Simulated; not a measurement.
Timings for CH5B2Si: PBE, CCSD(T) and more

CH5B2Si has 9 atoms, and is taken here with a charge of −1 and with spin multiplicity 1. A run at the CCSD(T)/def2-TZVPPD level (244 basis functions) took 6.5 min, on 2 threads of an Intel Xeon Platinum 8488C (Sapphire Rapids). Every run below took under ten minutes.

Neighbour distances include: B–Si 1.87 Å, B–C 1.33 Å, B–B 1.68 Å, Si–H 1.49 to 1.50 Å. Single points, run with an electronic-structure code. Settings: def2-TZVPPD (244 functions). Each one ran with 2 threads of an Intel Xeon Platinum 8488C (Sapphire Rapids).

Method     Energy (hartree)  Correlation energy (hartree)  HOMO–LUMO gap (eV)  Wall time  Notes
PBE-D4     −379.95637        –                             –                   3.4 s
r²SCAN-D4  −380.14842        –                             –                   4.4 s
B3LYP-D4   −380.27945        –                             –                   3.3 s
PBE0-D4    −379.98670        –                             2.89                3.6 s
ωB97M-V    −380.14149        –                             –                   9.5 s
CCSD(T)    −379.55052        −0.61805                      –                   6.5 min    8 frozen orbitals

With matching settings and hardware, r²SCAN-D4 took about 1.3 times as long as PBE-D4, ωB97M-V about 2.8 times and CCSD(T) about 120 times.

The CCSD(T) run was launched with:
    dft run in.yaml --threads 2 --pin off --events-out ev --progress --plain --max-ram 4352MiB

Times are wall-clock times, each measured once on a shared host, where other jobs can slow it. The times of the program are those of a development build of December 2026. Unless noted, its times include a search for a lower state from other starts. Results belong to these settings; their convergence is not shown here.
